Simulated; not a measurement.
# The cost of calculations on C3H11AlSi

C3H11AlSi (SMILES C[CH2][AlH][CH2][SiH3]) has 16 atoms, and is taken here as neutral and with spin multiplicity 1. A run at the CCSD(T)/def2-SVP level (133 basis functions) needed 43 s, on 2 threads of an AMD EPYC (Zen 3). Every run below took under a minute.

Neighbour distances include: Si–C 1.89 Å, Al–C 1.97 to 1.98 Å, C–C 1.54 Å, Si–H 1.51 Å. Single points, run with an electronic-structure code. Hardware for each run: 2 threads of an AMD EPYC (Zen 3).

| Method | Basis | Energy (hartree) | Correlation energy (hartree) | Wall time | Notes |
| --- | --- | --- | --- | --- | --- |
| MP2 | def2-TZVPP (331 functions) | −651.66326 | −0.74514 | 28 s | 13 frozen orbitals |
| CCSD(T) | def2-SVP (133 functions) | −651.30620 | −0.70285 | 43 s | 13 frozen orbitals |

No ratio is drawn from the two times, since the runs differ in settings.

Another geometry was used too. Neighbour distances include: Si–C 1.90 Å, Al–C 1.99 to 2.00 Å, C–C 1.54 Å, Si–H 1.47 Å. Single point, run with an electronic-structure code. Settings: def2-SVP (133 functions); no search from other starts. r²SCAN-D4 took 6.0 s on 2 threads of an AMD EPYC (Zen 3). Result: energy −652.46147 hartree, HOMO–LUMO gap 4.90 eV.

The CCSD(T)/def2-SVP run was launched with `dft run input.yaml --threads 2 --pin off --max-ram 5220MiB --events-out events.jsonl --progress --plain --runs-dir runs`.

Each time is the wall time of a single run on a shared host, where other jobs can slow it. The times of the program are those of a development build of December 2026. Unless noted, its times include a search for a lower state from other starts. The results hold for the settings shown, and need not be converged.
